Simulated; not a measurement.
# C5H6ClFO2: results and run times by method

C5H6ClFO2 (SMILES C=CC(=O)OC(F)CCl) has 15 atoms, and is taken here as neutral and with spin multiplicity 1. A run at the CCSD(T)/def2-SVP level (160 basis functions) took 68 s, on 4 threads of an Arm Neoverse V1.

Neighbour distances include: C–Cl 1.79 Å, C–F 1.37 Å, C–O 1.21 to 1.42 Å, C–C 1.35 to 1.52 Å. Single points, computed with an electronic-structure code. Each one ran with 4 threads of an Arm Neoverse V1.
- MP2 (def2-TZVPP, 374 functions; 13 frozen orbitals): 14 s; energy −903.38192 hartree, correlation energy −1.70131 hartree
- CCSD(T) (def2-SVP, 160 functions; 13 frozen orbitals): 68 s; energy −902.44372 hartree, correlation energy −1.44414 hartree

No cost ratio is given, since the runs differ in settings.

Another geometry was used too. Neighbour distances include: C–Cl 1.77 Å, C–F 1.37 Å, C–O 1.20 to 1.40 Å, C–C 1.33 to 1.52 Å. Single point, run with an electronic-structure code. Settings: def2-SVP (160 functions); no search from other starts. r²SCAN-D4 took 2.4 s on 4 threads of an Arm Neoverse V1. Result: energy −903.88568 hartree.

The CCSD(T)/def2-SVP run was launched with `dft run input.yaml --threads 4 --pin off --max-ram 7830MiB --events-out events.jsonl --progress --plain --runs-dir runs`.

Times are wall-clock times, each measured once on a host shared with other jobs, which makes it rough. The times of the program are those of a development build of December 2026. Unless noted, its times include a search for a lower state from other starts. Results belong to these settings; their convergence is not shown here.
